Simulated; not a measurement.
# Au3Tl at 2 levels of theory: results, times and hardware

The system is a crystal of composition Au3Tl. A relaxation of cell and atoms at the r²SCAN level (4 atoms, 6×6×6 k mesh) needed 28 s, on 1 thread of a virtual AMD Turin (Zen 5). Every run below took under five minutes.

Starting cell: 4 atoms, space group Fm-3m, edges of 4.278 Å, angles of 60°, 13.84 Å³ per atom. Relaxation of cell and atoms, run with an electronic-structure code. Settings: plane waves to 500 eV with PAW; a 6×6×6 k mesh; no spin polarisation. r²SCAN took 28 s on 1 thread of a virtual AMD Turin (Zen 5). Result: relaxed volume 19.65 Å³/atom, no gap.

Starting cell: 4 atoms, space group Fm-3m, edges of 4.967 Å, angles of 60°, 21.67 Å³ per atom. Relaxation of cell and atoms, computed with an electronic-structure code. Settings: plane waves to 420 eV with PAW; a 12×12×12 k mesh; no spin polarisation. PBE took 85 s on 1 thread of an Intel Xeon Platinum 8259CL (Cascade Lake). Result: relaxed volume 20.17 Å³/atom, no gap.

The r²SCAN run was launched with `dft run input.yaml --threads 1 --pin off --max-ram 2560MiB --backend cpu --events-out ev --progress --plain --runs-dir out`.

Each time is the wall time of a single run on a host shared with other jobs, which makes it rough. The program was a development build of December 2026, and later builds may differ in speed. The results hold for the settings shown, and need not be converged.
